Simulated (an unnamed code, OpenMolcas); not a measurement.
# What revPBE0 cost for C4H12O4Si

C4H12O4Si has 21 atoms, and is taken here with a charge of −1 and with spin multiplicity 2. A run at the revPBE0/cc-pVDZ level (190 basis functions) took 6.0 s in the unnamed code, on 4 threads of an AMD EPYC 7R13 (Zen 3).

Neighbour distances: Si–O 1.62 Å, C–O 1.41 Å, C–H 1.09 to 1.10 Å. Single point with forces, run with the unnamed code. Settings: cc-pVDZ (190 functions); unrestricted; no search from other starts. revPBE0 took 6.0 s on 4 threads of an AMD EPYC 7R13 (Zen 3). Result: energy −749.77488 hartree.

Another geometry was used too. Neighbour distances: Si–O 1.62 Å, C–O 1.41 Å, C–H 1.09 Å. Single point, run with OpenMolcas 26.06. Settings: ANO-L-VDZP (190 functions); unrestricted; RICD fitting. HF result: energy −747.06465 hartree.

The highest filled level lies above zero in at least one run, where the extra charge is then held only by the finite basis.

The revPBE0/cc-pVDZ run was launched with `dft run in.yaml --threads 4 --pin off --events-out ev --progress --plain --max-ram 66560MiB --backend cpu`.

Times are wall-clock times, each measured once on a host shared with other jobs, which makes it rough. The times of the unnamed code are those of a development build of December 2026. The results hold for the settings shown, and need not be converged.
